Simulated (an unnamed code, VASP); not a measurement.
# Timings for LiCd: PBE and r²SCAN

The system is a crystal of composition LiCd. A run at the r²SCAN level (2 atoms, 6×6×6 k mesh) needed 54 s in VASP, with 1 MPI rank on an Intel Xeon 6975P-C (Granite Rapids).

Cell: 2 atoms, space group Pm-3m, edges of 3.325 Å, angles of 90°, 18.38 Å³ per atom. Single points, computed with VASP 6.6.1. Settings: plane waves to 520 eV with PAW (Cd, Li_sv); no spin polarisation.

| Method | k mesh | Gap (eV) | Wall time | Hardware | Notes |
| --- | --- | --- | --- | --- | --- |
| PBE | 8×8×8 | none | 14 s | 1 MPI rank, AMD EPYC 7R13 (Zen 3) |  |
| r²SCAN | 6×6×6 | none | 54 s | 1 MPI rank, Intel Xeon 6975P-C (Granite Rapids) | also bands on a path |

No ratio is drawn from the two times, since the runs differ in hardware and settings. A busy host probably lengthened the run of r²SCAN.

Starting cell: 2 atoms, space group Pm-3m, edges of 3.211 Å, angles of 90°, 16.56 Å³ per atom. Relaxation of cell and atoms, run with the unnamed code. Settings: plane waves to 500 eV with PAW; a 14×14×14 k mesh; no spin polarisation; r²SCAN. Result: relaxed volume 17.88 Å³/atom, no gap.

The r²SCAN (VASP) run was launched with `mpirun -np 1 vasp_std > vasp.out`.

Each time is the wall time of a single run on a host shared with other jobs, which makes it rough. The unnamed code was a development build of December 2026. The results hold for the settings shown, and need not be converged.
